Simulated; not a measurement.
# How long does r²SCAN take for C6H7Br?

C6H7Br (SMILES C=CC(=C)C=CBr) has 14 atoms, and is taken here as neutral and with spin multiplicity 1. A run at the r²SCAN-D4/def2-SVP level (151 basis functions) finished in 2.1 s, on 2 threads of an Intel Xeon 6975P-C (Granite Rapids). Every run below took under ten seconds.

Neighbour distances: C–Br 1.89 Å, C–C 1.33 to 1.46 Å, C–H 1.08 Å. Single points, computed with an electronic-structure code. Hardware for each run: 2 threads of an Intel Xeon 6975P-C (Granite Rapids).
- r²SCAN-D4 (def2-SVP, 151 functions; no search from other starts): 2.1 s; energy −2806.30469 hartree, HOMO–LUMO gap 3.78 eV
- HF (STO-3G, 55 functions): 0.28 s; energy −2773.05084 hartree

No cost ratio is given, since the runs differ in settings.

The r²SCAN-D4/def2-SVP run was launched with `dft run input.yaml --threads 2 --pin off --max-ram 5220MiB --events-out events.jsonl --progress --plain --runs-dir runs`.

Times are wall-clock times, each measured once on a shared host, where other jobs can slow it. The times of the program are those of a development build of December 2026. Unless noted, its times include a search for a lower state from other starts. Results belong to these settings; their convergence is not shown here.
